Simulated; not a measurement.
# Timings for B7N6: PBE, CCSD(T) and more

B7N6 has 13 atoms, and is taken here with a charge of +1 and with spin multiplicity 1. A run at the CCSD(T)/def2-SVP level (182 basis functions) needed 2.0 min, on 6 threads of an Intel Xeon at 2.5 GHz, building on an earlier run. Every run below took under five minutes.

Neighbour distances: B–N 1.31 to 1.64 Å, B–B 1.70 to 2.07 Å. Single points, run with an electronic-structure code. Settings: no search from other starts. Each run used 6 threads of an Intel Xeon at 2.5 GHz.
- PBE-D4 (def2-SVP, 182 functions; started from an earlier run): 3.5 s; energy −501.46447 hartree, HOMO–LUMO gap 3.00 eV
- r²SCAN-D4 (def2-TZVP, 403 functions; started from an earlier run): 15 s; energy −502.33801 hartree, HOMO–LUMO gap 3.33 eV
- HF (STO-3G, 65 functions): 1.1 s; energy −493.12433 hartree, HOMO–LUMO gap 11.72 eV
- PBE0-D4 (def2-SVP, 182 functions; started from an earlier run): 5.5 s; energy −501.48353 hartree, HOMO–LUMO gap 4.97 eV
- CCSD(T) (def2-SVP, 182 functions; 13 frozen orbitals; started from an earlier run): 2.0 min; energy −500.64872 hartree, correlation energy −1.52468 hartree

No ratio to PBE-D4/def2-SVP is drawn for r²SCAN-D4/def2-TZVP, PBE0-D4/def2-SVP or CCSD(T)/def2-SVP, because of different settings or a start from an earlier run.

The CCSD(T)/def2-SVP run was launched with `dft run in.yaml --threads 6 --pin off --events-out ev --progress --plain --max-ram 7833MiB`.

Times are wall-clock times, each measured once on a host shared with other jobs, which makes it rough. The program was a development build of December 2026, and later builds may differ in speed. Results belong to these settings; their convergence is not shown here.
